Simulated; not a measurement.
# The cost of calculations on CH4FSSi

CH4FSSi (SMILES CS[SiH+]F) has 8 atoms, and is taken here with a charge of +1 and with spin multiplicity 1. A geometry optimisation at the PBE0-D4/def2-SVP level (84 basis functions) needed 57 s, on 1 thread of an Intel Xeon at 2.5 GHz (Skylake/Cascade Lake).

Neighbour distances at the start include: Si–S 2.06 Å, Si–F 1.57 Å, C–S 1.84 Å, Si–H 1.44 Å. Geometry optimisations, computed with an electronic-structure code. Settings: def2-SVP (84 functions). Each run used 1 thread of an Intel Xeon at 2.5 GHz (Skylake/Cascade Lake).

| Method | Energy (hartree) | Wall time |
| --- | --- | --- |
| PBE-D4 | −827.01213 | 4.8 min |
| PBE0-D4 | −827.07409 | 57 s |

No cost ratio is given, because of possibly different numbers of steps. A busy host probably lengthened the run of PBE-D4.

The PBE0-D4 run was launched with `dft run input.yaml --threads 1 --pin off --max-ram 2048MiB --backend cpu --events-out ev --progress --plain --runs-dir out`.

Each time is the wall time of a single run on a host shared with other jobs, which makes it rough. The program was a development build of December 2026, and later builds may differ in speed. Unless noted, its times include a search for a lower state from other starts. Results belong to these settings; their convergence is not shown here.
